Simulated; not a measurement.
# The cost of calculations on Ga5Al3As3P5

The system is a periodic cell of composition Ga5Al3As3P5. A run at the HSE06 level (128 atoms, 1×1×1 k mesh) finished in 1.9 min, on one NVIDIA GB200 GPU and 8 threads of an Arm Neoverse V2. Every run below took under five minutes.

Cell: 128 atoms, space group P1, edges of 15.642 Å, angles of 60°, 21.14 Å³ per atom. Single point with forces, populations and analysis of states, computed with an electronic-structure code. Settings: plane waves to 420 eV with PAW; a 1×1×1 k mesh; no spin polarisation. HSE06 took 1.9 min on one NVIDIA GB200 GPU and 8 threads of an Arm Neoverse V2. Result: gap 2.03 eV, largest force 0.111 eV/Å.

Starting cell: 128 atoms, space group P1, edges of 15.636 Å, angles of 60°, 21.12 Å³ per atom. Relaxation of the atoms and part of the cell, computed with an electronic-structure code. Further output: populations. Settings: plane waves to 420 eV with PAW; a 1×1×1 shifted k mesh; no spin polarisation. PBEsol took 6.5 s on one NVIDIA GB200 GPU and 8 threads of an Arm Neoverse V2. Result: relaxed volume 21.14 Å³/atom, gap 1.74 eV.

The HSE06 run was launched with `dft run in.yaml --threads 8 --pin off --max-ram 118750MiB --runs-dir r --events-out ev --progress --plain --backend cuda --devices 0, --max-vram 170GiB`.

Each time is the wall time of a single run on a host shared with other jobs, which makes it rough. Other jobs may have used the GPU too. The times of the program are those of a development build of December 2026. Gaps are read on the k mesh, which can miss the band edges. Results belong to these settings; their convergence is not shown here.
